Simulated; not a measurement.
# How long does r²SCAN take for Mg2Lu3TiS8?

The system is a crystal of composition Mg2Lu3TiS8. A run at the r²SCAN level (14 atoms, 5×5×5 k mesh) finished in 14 min, on 1 thread of an Arm Neoverse N1.

Cell: 14 atoms, space group R-3m, edges of 7.625 Å, angles of 60.8°, 22.78 Å³ per atom. Single points with forces, stress, populations and field gradients, computed with an electronic-structure code. Settings: a 5×5×5 k mesh; spin-polarised. Each run used 1 thread of an Arm Neoverse N1.

| Method | Basis | Gap (eV) | Pressure (GPa) | Largest force (eV/Å) | Net moment (μB) | Wall time |
| --- | --- | --- | --- | --- | --- | --- |
| PBE | PAW, 420 eV | none | 0.1 | 0.079 | 1.00 | 7.6 min |
| r²SCAN | PAW, 500 eV | 0.44 | −0.7 | 0.046 | 1.00 | 14 min |

No ratio is drawn from the two times, since the runs differ in settings.

The r²SCAN run was launched with `dft run input.yaml --threads 1 --pin off --max-ram 3072MiB --backend cpu --events-out ev --progress --plain --runs-dir out`.

Each time is the wall time of a single run on a shared host, where other jobs can slow it. The program was a development build of December 2026, and later builds may differ in speed. With spin, its times can include a search for a lower state. Gaps are read on the k mesh, which can miss the band edges. The results hold for the settings shown, and need not be converged.
